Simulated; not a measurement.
Timings for CH7GeN: PBE, CCSD(T) and more

CH7GeN has 10 atoms, and is taken here as neutral and with spin multiplicity 1. A run at the CCSD(T)/def2-TZVPP level (208 basis functions) finished in 77 s, on 4 threads of an Arm Neoverse V1.

Neighbour distances: Ge–C 1.78 Å, Ge–H 1.53 Å, N–H 1.01 Å, C–H 1.08 Å. No bond of normal length joins CH4Ge and NH3, which come within 2.47 Å. The geometry need not be a minimum. Single points, run with an electronic-structure code. Hardware for each run: 4 threads of an Arm Neoverse V1.

Method     Basis                       Energy (hartree)  Correlation energy (hartree)  HOMO–LUMO gap (eV)  Wall time  Notes
BLYP-D4    def2-TZVPP (208 functions)  −2174.07350       –                             –                   2.1 s
PBE-D4     def2-TZVPP (208 functions)  −2173.61216       –                             –                   2.1 s
B97M-V     def2-TZVPP (208 functions)  −2173.65630       –                             –                   7.0 s
r²SCAN-D4  def2-TZVPP (208 functions)  −2173.98464       –                             –                   3.4 s
HF         STO-3G (35 functions)       −2146.84941       –                             –                   0.10 s
B3LYP-D4   def2-TZVPP (208 functions)  −2174.11801       –                             –                   2.1 s
PBE0-D4    def2-TZVPP (208 functions)  −2173.67538       –                             5.12                3.0 s
ωB97M-V    def2-TZVPP (208 functions)  −2173.87368       –                             –                   8.0 s
B2PLYP     def2-TZVPP (208 functions)  −2173.59633       –                             –                   4.4 s      11 frozen orbitals
MP2        def2-QZVPP (413 functions)  −2172.73992       −0.96454                      –                   20 s       11 frozen orbitals
RPA@PBE    def2-TZVPP (208 functions)  −2172.78255       −1.10435                      –                   4.4 s      11 frozen orbitals
CCSD(T)    def2-TZVPP (208 functions)  −2172.45817       −0.73014                      –                   77 s       11 frozen orbitals

At the same numerical settings on the same kind of machine, B2PLYP/def2-TZVPP took about 2.1 times as long as PBE-D4/def2-TZVPP, RPA@PBE/def2-TZVPP about 2.1 times and CCSD(T)/def2-TZVPP about 37 times. No ratio to PBE-D4/def2-TZVPP is drawn for MP2/def2-QZVPP, since the runs differ in settings.

The CCSD(T)/def2-TZVPP run was launched with:
    dft run in.yaml --threads 4 --pin off --events-out ev --progress --plain --max-ram 9574MiB

Each time is the wall time of a single run on a host shared with other jobs, which makes it rough. The program was a development build of December 2026, and later builds may differ in speed. Unless noted, its times include a search for a lower state from other starts. Results belong to these settings; their convergence is not shown here.
